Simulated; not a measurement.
What PBE and r²SCAN cost for Ga3Sb

The system is a crystal of composition Ga3Sb. A run at the r²SCAN level (8 atoms, 4×4×4 k mesh) took 11 s, on 1 thread of an Intel Xeon 6975P-C (Granite Rapids). Every run below took under five minutes.

Cell: 8 atoms, space group Pm-3n, edges of 5.655 Å, angles of 90°, 22.61 Å³ per atom. Single points with forces and stress, computed with an electronic-structure code. Settings: a 4×4×4 k mesh; no spin polarisation.

Method  Basis        Gap (eV)  Pressure (GPa)  Wall time  Hardware
PBE     PAW, 420 eV  none      0.1             10 s       1 thread, Intel Xeon Platinum 8259CL (Cascade Lake)
r²SCAN  PAW, 500 eV  none      −1.3            11 s       1 thread, Intel Xeon 6975P-C (Granite Rapids)

No cost ratio is given, since the runs differ in hardware and settings.

The starting cell is the same as above. Relaxation of cell and atoms, run with an electronic-structure code. Settings: plane waves to 500 eV with PAW; an 8×8×8 k mesh; no spin polarisation. r²SCAN took 1.7 min on 1 thread of an Intel Xeon 6975P-C (Granite Rapids). Result: relaxed volume 21.92 Å³/atom, no gap.

The r²SCAN (single point) run was launched with:
    dft run input.yaml --threads 1 --pin off --max-ram 3072MiB --backend cpu --events-out ev --progress --plain --runs-dir out

Times are wall-clock times, each measured once on a host shared with other jobs, which makes it rough. The program was a development build of December 2026, and later builds may differ in speed. The results hold for the settings shown, and need not be converged.
